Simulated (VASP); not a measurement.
# Pb3Sb: results and run times by method

The system is a crystal of composition Pb3Sb. A run at the r²SCAN level (4 atoms, 9×9×3 k mesh) needed 4.4 min in VASP, with 1 MPI rank on an AMD EPYC (Zen 5). Every run below took under five minutes.

Cell: 4 atoms, space group P-6m2, edges of 3.461, 3.461 and 11.754 Å, angles of 90°, 90° and 120°, 30.48 Å³ per atom. Single points with forces and stress, run with VASP 6.6.1. Settings: no spin polarisation.

| Method | Basis | k mesh | Gap (eV) | Pressure (GPa) | Largest force (eV/Å) | Wall time | Hardware | Notes |
| --- | --- | --- | --- | --- | --- | --- | --- | --- |
| LDA | PAW (Pb_d, Sb), 500 eV | 18×18×4 | none | −3.6 | 0.080 | 4.6 min | 1 MPI rank, AMD EPYC (Zen 5) | also fields on a grid |
| PBEsol | PAW (Pb_d, Sb), 500 eV | 8×8×2 | none | −2.2 | 0.041 | 79 s | 1 MPI rank, Intel Xeon Platinum 8481C (Sapphire Rapids) |  |
| r²SCAN | PAW (Pb_d, Sb), 550 eV | 9×9×3 | none | −0.4 | 0.003 | 4.4 min | 1 MPI rank, AMD EPYC (Zen 5) |  |

No ratio to LDA is drawn for r²SCAN, since the runs differ in settings. The time of r²SCAN includes a first step with PBE, which took 74 s.

Each step of the r²SCAN run was launched with `mpirun -np 1 vasp_std > vasp.out`.

Times are wall-clock times, each measured once on a shared host, where other jobs can slow it. Results belong to these settings; their convergence is not shown here.
